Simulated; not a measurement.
# Timings for MgSe2: PBEsol and r²SCAN

The system is a crystal of composition MgSe2. A relaxation of cell and atoms at the r²SCAN+rVV10 level (3 atoms, 12×12×4 k mesh) took 2.5 min, on 2 threads of an Intel Xeon at 2.5 GHz (Skylake/Cascade Lake). Every run below took under ten minutes.

Starting cell: 3 atoms, space group P-6m2, edges of 3.237, 3.237 and 8.390 Å, angles of 90°, 90° and 120°, 25.38 Å³ per atom. Relaxation of cell and atoms, computed with an electronic-structure code. Settings: plane waves to 500 eV with PAW; a 12×12×4 k mesh; no spin polarisation. r²SCAN+rVV10 took 2.5 min on 2 threads of an Intel Xeon at 2.5 GHz (Skylake/Cascade Lake). Result: relaxed volume 23.98 Å³/atom, no gap.

Starting cell: 6 atoms, space group P1, edges of 3.338, 6.500 and 8.435 Å, angles of 91.5°, 89° and 121.1°, 26.11 Å³ per atom. Relaxation of cell and atoms, computed with an electronic-structure code. Settings: plane waves to 420 eV with PAW; a 6×6×2 k mesh; no spin polarisation. PBEsol took 8.6 min on 2 threads of an Intel Xeon at 2.5 GHz (Skylake/Cascade Lake). Result: relaxed volume 22.33 Å³/atom, no gap.

The r²SCAN+rVV10 run was launched with `dft run input.yaml --threads 2 --pin off --max-ram 2211MiB --backend cpu --events-out ev --progress --plain --runs-dir out`.

Times are wall-clock times, each measured once on a shared host, where other jobs can slow it. The program was a development build of December 2026, and later builds may differ in speed. Results belong to these settings; their convergence is not shown here.
